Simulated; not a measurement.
# CHBOZn: results and run times by method

CHBOZn has 5 atoms, and is taken here as neutral and with spin multiplicity 1. A run at the CCSD(T)/def2-TZVPP level (171 basis functions) finished in 14 s, on 2 threads of an AMD EPYC 9R45 (Zen 5).

Neighbour distances include: Zn–C 1.97 Å, C–O 1.27 Å, B–O 1.52 Å, B–C 1.60 Å. Single points, computed with an electronic-structure code. Settings: def2-TZVPP (171 functions). Each run used 2 threads of an AMD EPYC 9R45 (Zen 5).

| Method | Energy (hartree) | Correlation energy (hartree) | HOMO–LUMO gap (eV) | Wall time | Notes |
| --- | --- | --- | --- | --- | --- |
| PBE-D4 | −1917.62751 | – | – | 1.1 s |  |
| r²SCAN-D4 | −1917.96260 | – | – | 1.6 s |  |
| B3LYP-D4 | −1918.11598 | – | – | 1.1 s |  |
| PBE0-D4 | −1917.64286 | – | 2.28 | 0.95 s |  |
| ωB97M-V | −1917.92193 | – | – | 2.9 s |  |
| CCSD(T) | −1916.65323 | −0.97101 | – | 14 s | 12 frozen orbitals |

At the same numerical settings on the same kind of machine, r²SCAN-D4 took about 1.4 times as long as PBE-D4, ωB97M-V about 2.5 times and CCSD(T) about 12 times. No ratio to PBE-D4 is drawn for PBE0-D4, because of a very short run.

The CCSD(T) run was launched with `dft run in.yaml --threads 2 --pin off --events-out ev --progress --plain --max-ram 4352MiB`.

Each time is the wall time of a single run on a shared host, where other jobs can slow it. The program was a development build of December 2026, and later builds may differ in speed. Unless noted, its times include a search for a lower state from other starts. Results belong to these settings; their convergence is not shown here.
